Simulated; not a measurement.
# The cost of calculations on W24Se47S

The system is a supercell of composition W24Se47S with a charge of +1 per cell. A run at the HSE06 level (72 atoms, 1×1×1 shifted k mesh) took 1.8 min, on one NVIDIA H100 GPU and 4 threads of an AMD EPYC 7R13 (Zen 3), building on an earlier run. Every run below took under five minutes.

Cell: 72 atoms, edges of 11.258, 11.258 and 12.826 Å, angles of 90°, 90° and 120°, 19.55 Å³ per atom. Single points with forces, computed with an electronic-structure code. Settings: spin-polarised; total moment held. Hardware for each run: one NVIDIA H100 GPU and 4 threads of an AMD EPYC 7R13 (Zen 3).

| Method | Basis | k mesh | Gap (eV) | Largest force (eV/Å) | Net moment (μB) | Wall time | Notes |
| --- | --- | --- | --- | --- | --- | --- | --- |
| PBE | PAW (an earlier set), 420 eV | 2×2×2 shifted | none | 0.073 | 1.00 | 42 s | started from an earlier run; also populations, field gradients and analysis of states |
| r²SCAN | PAW (an earlier set), 500 eV | 2×2×2 shifted | none | 0.330 | 1.00 | 31 s |  |
| HSE06 | PAW (an earlier set), 420 eV | 1×1×1 shifted | – | 0.555 | – | 1.8 min | started from an earlier run; also populations, field gradients and analysis of states |

No ratio to PBE is drawn for r²SCAN or HSE06, since the runs differ in settings. At one k point in this cell, the results of HSE06 may be off.

Each time is the wall time of a single run on a host shared with other jobs, which makes it rough. Other jobs may have used the GPU too. The program was a development build of December 2026, and later builds may differ in speed. With spin, its times can include a search for a lower state. Results belong to these settings; their convergence is not shown here.
